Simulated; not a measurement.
# How long does r²SCAN take for C4H3FN2O2?

C4H3FN2O2 (SMILES O=COc1c[nH]nc1F) has 12 atoms, and is taken here as neutral and with spin multiplicity 1. A run at the r²SCAN-D4/def2-SVP level (141 basis functions) took 2.3 s, on 4 threads of an Arm Neoverse V1. Every run below took under ten seconds.

Neighbour distances include: C–F 1.32 Å, C–O 1.19 to 1.38 Å, N–N 1.33 Å, C–N 1.31 to 1.35 Å. Single points, run with an electronic-structure code. Each run used 4 threads of an Arm Neoverse V1.

| Method | Basis | Energy (hartree) | Wall time | Notes |
| --- | --- | --- | --- | --- |
| r²SCAN-D4 | def2-SVP (141 functions) | −513.34384 | 2.3 s | no search from other starts |
| HF | STO-3G (48 functions) | −504.50002 | 0.22 s |  |

No ratio is drawn from the two times, since the runs differ in settings.

The r²SCAN-D4/def2-SVP run was launched with `dft run input.yaml --threads 4 --pin off --max-ram 7830MiB --events-out events.jsonl --progress --plain --runs-dir runs`.

Times are wall-clock times, each measured once on a shared host, where other jobs can slow it. The times of the program are those of a development build of December 2026. Unless noted, its times include a search for a lower state from other starts. The results hold for the settings shown, and need not be converged.
